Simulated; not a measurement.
# How long does CCSD(T) take for C2HGaN?

C2HGaN (SMILES [CH+]=C=[N][Ga]) has 5 atoms, and is taken here with a charge of +1 and with spin multiplicity 3, which need not be its ground state. A run at the CCSD(T)/def2-TZVPP level (155 basis functions) finished in 31 s, on 1 thread of an AMD EPYC 9R45 (Zen 5). Every run below took under a minute.

Neighbour distances: Ga–N 2.29 Å, C–N 1.21 Å, C–C 1.31 Å, C–H 1.09 Å. Single points, run with an electronic-structure code. Settings: unrestricted. Each one ran with 1 thread of an AMD EPYC 9R45 (Zen 5).

| Method | Basis | Energy (hartree) | Correlation energy (hartree) | Wall time | Notes |
| --- | --- | --- | --- | --- | --- |
| PBE0 | def2-TZVPD (174 functions) | −2055.68939 | – | 12 s | also forces |
| CCSD(T) | def2-TZVPP (155 functions) | −2054.42910 | −0.65073 | 31 s | 12 frozen orbitals |

No ratio is drawn from the two times, since the runs differ in settings. ⟨S²⟩ of the unrestricted determinant reaches 2.34, against 2.00 for a pure spin state.

Another geometry was used too. Neighbour distances: Ga–N 2.30 Å, C–N 1.20 Å, C–C 1.27 Å, C–H 1.06 Å. Single point, computed with an electronic-structure code. Settings: def2-SVP (79 functions); unrestricted; no search from other starts. r²SCAN-D4 took 1.2 s on 1 thread of an AMD EPYC 9R45 (Zen 5). Result: energy −2055.62122 hartree.

The CCSD(T)/def2-TZVPP run was launched with `dft run input.yaml --threads 1 --pin off --max-ram 2610MiB --events-out events.jsonl --progress --plain --runs-dir runs`.

Each time is the wall time of a single run on a shared host, where other jobs can slow it. The program was a development build of December 2026, and later builds may differ in speed. Unless noted, its times include a search for a lower state from other starts. The results hold for the settings shown, and need not be converged.
